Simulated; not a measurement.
# CH5LiSn at 6 levels of theory: results, times and hardware

CH5LiSn has 8 atoms, and is taken here as neutral and with spin multiplicity 1. A run at the CCSD(T)/def2-TZVPP level (170 basis functions) took 50 s, on 2 threads of an Arm Neoverse V1. Every run below took under a minute.

Neighbour distances include: Sn–C 2.31 Å, Li–Sn 2.49 Å, Li–C 2.25 Å, Sn–H 1.86 Å. Single points, run with an electronic-structure code. Settings: def2-TZVPP (170 functions); core potential. Each one ran with 2 threads of an Arm Neoverse V1.

| Method | Energy (hartree) | Correlation energy (hartree) | HOMO–LUMO gap (eV) | Wall time | Notes |
| --- | --- | --- | --- | --- | --- |
| PBE-D4 | −262.86848 | – | – | 2.1 s |  |
| r²SCAN-D4 | −263.00406 | – | – | 4.1 s |  |
| B3LYP-D4 | −263.05385 | – | – | 2.4 s |  |
| PBE0-D4 | −262.89005 | – | 4.96 | 2.6 s |  |
| ωB97M-V | −262.85990 | – | – | 9.5 s |  |
| CCSD(T) | −262.20133 | −0.61461 | – | 50 s | 5 frozen orbitals |

At the same numerical settings on the same kind of machine, r²SCAN-D4 took about 2.0 times as long as PBE-D4, ωB97M-V about 4.6 times and CCSD(T) about 24 times.

The CCSD(T) run was launched with `dft run in.yaml --threads 2 --pin off --events-out ev --progress --plain --max-ram 4352MiB`.

Times are wall-clock times, each measured once on a host shared with other jobs, which makes it rough. The times of the program are those of a development build of December 2026. Unless noted, its times include a search for a lower state from other starts. The results hold for the settings shown, and need not be converged.
